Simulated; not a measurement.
# The cost of calculations on C3H3F2Li

C3H3F2Li has 9 atoms, and is taken here as neutral and with spin multiplicity 1. A run at the r²SCAN-D4/def2-SVP level (94 basis functions) took 1.6 s, on 2 threads of an Arm Neoverse V1. Every run below took under ten seconds.

Neighbour distances: C–F 1.31 Å, C–C 1.19 to 1.44 Å, Li–F 1.54 to 1.92 Å, C–H 1.09 Å. Single points, run with an electronic-structure code. Hardware for each run: 2 threads of an Arm Neoverse V1.

| Method | Basis | Energy (hartree) | Wall time | Notes |
| --- | --- | --- | --- | --- |
| r²SCAN-D4 | def2-SVP (94 functions) | −322.87234 | 1.6 s | no search from other starts |
| HF | STO-3G (33 functions) | −317.29917 | 0.22 s |  |

No ratio is drawn from the two times, since the runs differ in settings.

The r²SCAN-D4/def2-SVP run was launched with `dft run input.yaml --threads 2 --pin off --max-ram 4350MiB --events-out events.jsonl --progress --plain --runs-dir runs`.

Each time is the wall time of a single run on a host shared with other jobs, which makes it rough. The program was a development build of December 2026, and later builds may differ in speed. Unless noted, its times include a search for a lower state from other starts. The results hold for the settings shown, and need not be converged.
